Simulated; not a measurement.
# C32H20MnN4: results and run times by method

C32H20MnN4 has 57 atoms, and is taken here as neutral and with spin multiplicity 2. A run at the B2PLYP/def2-SVP level (635 basis functions) finished in 48 s, on one NVIDIA H100 GPU and 2 threads of an AMD EPYC 7R13 (Zen 3), building on an earlier run. Every run below took under a minute.

Neighbour distances: Mn–N 2.00 to 2.01 Å, C–N 1.38 Å, C–C 1.37 to 1.49 Å, C–H 1.09 Å. Single points, computed with an electronic-structure code. Settings: unrestricted; no search from other starts. Each one ran with one NVIDIA H100 GPU and 2 threads of an AMD EPYC 7R13 (Zen 3).

| Method | Basis | Energy (hartree) | Wall time | Notes |
| --- | --- | --- | --- | --- |
| BLYP-D4 | def2-SVP (635 functions) | −2600.06073 | 27 s | density fitting; started from an earlier run |
| PBE-D4 | def2-SVP (635 functions) | −2598.48051 | 39 s | density fitting; started from an earlier run |
| r²SCAN-D4 | def2-SVP (635 functions) | −2599.59253 | 38 s | density fitting; started from an earlier run |
| HF | STO-3G (218 functions) | −2561.30396 | 8.0 s |  |
| B3LYP-D4 | def2-SVP (635 functions) | −2600.55170 | 24 s | density fitting; started from an earlier run |
| PBE0-D4 | def2-SVP (635 functions) | −2598.57473 | 20 s | density fitting; started from an earlier run |
| B2PLYP | def2-SVP (635 functions) | −2598.58811 | 48 s | 41 frozen orbitals; density fitting; started from an earlier run |

No ratio to PBE-D4/def2-SVP is drawn for the higher levels, because of a start from an earlier run. ⟨S²⟩ of the unrestricted determinant reaches 7.01, against 0.75 for a pure spin state.

The B2PLYP/def2-SVP run was launched with `dft run in.yaml --threads 2 --pin off --events-out ev --progress --plain --max-ram 20480MiB --backend cuda --devices 0, --max-vram 18GiB`.

Times are wall-clock times, each measured once on a shared host, where other jobs can slow it. Other jobs may have used the GPU too. The program was a development build of December 2026, and later builds may differ in speed. Results belong to these settings; their convergence is not shown here.
